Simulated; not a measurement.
# What PBE and PBE0 cost for GaNH5

GaNH5 has 7 atoms, and is taken here as neutral and with spin multiplicity 2. A geometry optimisation at the PBE0/def2-SVP level (71 basis functions) took 13 s, on 2 threads of an Arm Neoverse V2. Every run below took under a minute.

Neighbour distances at the start: Ga–N 2.20 Å, Ga–H 1.60 Å, N–H 1.02 to 1.04 Å. Geometry optimisation, computed with an electronic-structure code. Settings: def2-SVP (71 functions); unrestricted. PBE0 took 13 s on 2 threads of an Arm Neoverse V2. Result: energy −1981.96355 hartree, dipole 5.33 D.

Neighbour distances at the start: Ga–N 2.19 Å, Ga–H 1.61 to 1.62 Å, N–H 1.03 to 1.04 Å. Geometry optimisation, run with an electronic-structure code. Settings: def2-SVP (71 functions); unrestricted. PBE took 6.8 s on 2 threads of an Arm Neoverse V2. Result: energy −1981.91271 hartree, dipole 5.30 D.

The PBE0 run was launched with `dft run input.yaml --threads 2 --pin off --max-ram 3072MiB --backend cpu --events-out ev --progress --plain --runs-dir out`.

Each time is the wall time of a single run on a shared host, where other jobs can slow it. The program was a development build of December 2026, and later builds may differ in speed. Unless noted, its times include a search for a lower state from other starts. The results hold for the settings shown, and need not be converged.
